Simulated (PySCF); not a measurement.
# Timings for C9H10P: mPW1PW91 and PBE0

C9H10P (SMILES C=C[P-]c1ccccc1C) has 20 atoms, and is taken here with a charge of −1 and with spin multiplicity 1. An NMR calculation at the PBE0/pcSseg-1 level (227 basis functions) took 46 s in PySCF, on 1 thread of an Intel Xeon Platinum 8488C (Sapphire Rapids).

Neighbour distances: C–P 1.79 to 1.81 Å, C–C 1.36 to 1.50 Å, C–H 1.09 to 1.11 Å. NMR calculations, run with PySCF 2.14.0 (with in-house routines). Settings: pcSseg-1 (227 functions); density fitting. Each one ran with 1 thread of an Intel Xeon Platinum 8488C (Sapphire Rapids).
- PBE0 (continuum solvent, methanol): 46 s; mean C shielding 61.9 ppm, mean H shielding 26.01 ppm, HOMO–LUMO gap 4.09 eV
- mPW1PW91: 45 s; mean C shielding 62.1 ppm, mean H shielding 26.54 ppm, HOMO–LUMO gap 3.79 eV

No cost ratio is given, since the runs differ in settings.

Times are wall-clock times, each measured once on a host shared with other jobs, which makes it rough. Results belong to these settings; their convergence is not shown here.
